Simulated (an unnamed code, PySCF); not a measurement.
# Timings for C2H11BN2Si2: r²SCAN, CCSD(T) and more

C2H11BN2Si2 has 18 atoms, and is taken here as neutral and with spin multiplicity 1. A run at the CCSD(T)/def2-SVP level (161 basis functions) took 35 s in the unnamed code, on 4 threads of an Arm Neoverse V2.

Neighbour distances include: Si–Si 2.56 Å, Si–N 1.75 to 1.77 Å, B–N 1.42 Å, B–C 1.58 Å. Single points, run with the unnamed code. Each run used 4 threads of an Arm Neoverse V2.
- MP2 (def2-TZVPP, 393 functions; 15 frozen orbitals): 9.9 s; energy −794.95863 hartree, correlation energy −1.10457 hartree
- CCSD(T) (def2-SVP, 161 functions; 15 frozen orbitals): 35 s; energy −794.39709 hartree, correlation energy −1.00039 hartree

No ratio is drawn from the two times, since the runs differ in settings.

Another geometry was used too. Neighbour distances include: Si–Si 2.61 Å, Si–N 1.74 to 1.76 Å, B–N 1.40 Å, B–C 1.59 Å. NMR calculation with field gradients, run with PySCF 2.14.0 (with in-house routines). Settings: pcSseg-1 (188 functions); density fitting; PBE0. Result: mean C shielding 178.3 ppm, mean H shielding 29.42 ppm, HOMO–LUMO gap 6.99 eV.

Neighbour distances include: Si–Si 2.61 Å, Si–N 1.74 to 1.76 Å, B–N 1.40 Å, B–C 1.59 Å. Single point, run with the unnamed code. Settings: def2-SVP (161 functions); no search from other starts. r²SCAN-D4 took 2.1 s on 4 threads of an Arm Neoverse V2. Result: energy −795.78057 hartree.

The CCSD(T)/def2-SVP run was launched with `dft run input.yaml --threads 4 --pin off --max-ram 7830MiB --events-out events.jsonl --progress --plain --runs-dir runs`.

Each time is the wall time of a single run on a shared host, where other jobs can slow it. The unnamed code was a development build of December 2026, and later builds may differ in speed. Unless noted, its times include a search for a lower state from other starts. The results hold for the settings shown, and need not be converged.
